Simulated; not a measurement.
What HF and r²SCAN cost for C6H7NS

C6H7NS (SMILES C=Cc1ccsc1N) has 15 atoms, and is taken here as neutral and with spin multiplicity 1. A run at the r²SCAN-D4/def2-SVP level (151 basis functions) took 2.6 s, on 4 threads of an Arm Neoverse V1. Every run below took under ten seconds.

Neighbour distances include: C–S 1.73 to 1.74 Å, C–N 1.37 Å, C–C 1.33 to 1.45 Å, N–H 1.01 Å. Single points, computed with an electronic-structure code. Hardware for each run: 4 threads of an Arm Neoverse V1.

Method     Basis                     Energy (hartree)  Wall time  Notes
r²SCAN-D4  def2-SVP (151 functions)  −685.23246        2.6 s      no search from other starts
HF         STO-3G (51 functions)     −675.34298        0.24 s

No cost ratio is given, since the runs differ in settings.

The r²SCAN-D4/def2-SVP run was launched with:
    dft run input.yaml --threads 4 --pin off --max-ram 7830MiB --events-out events.jsonl --progress --plain --runs-dir runs

Times are wall-clock times, each measured once on a host shared with other jobs, which makes it rough. The times of the program are those of a development build of December 2026. Unless noted, its times include a search for a lower state from other starts. The results hold for the settings shown, and need not be converged.
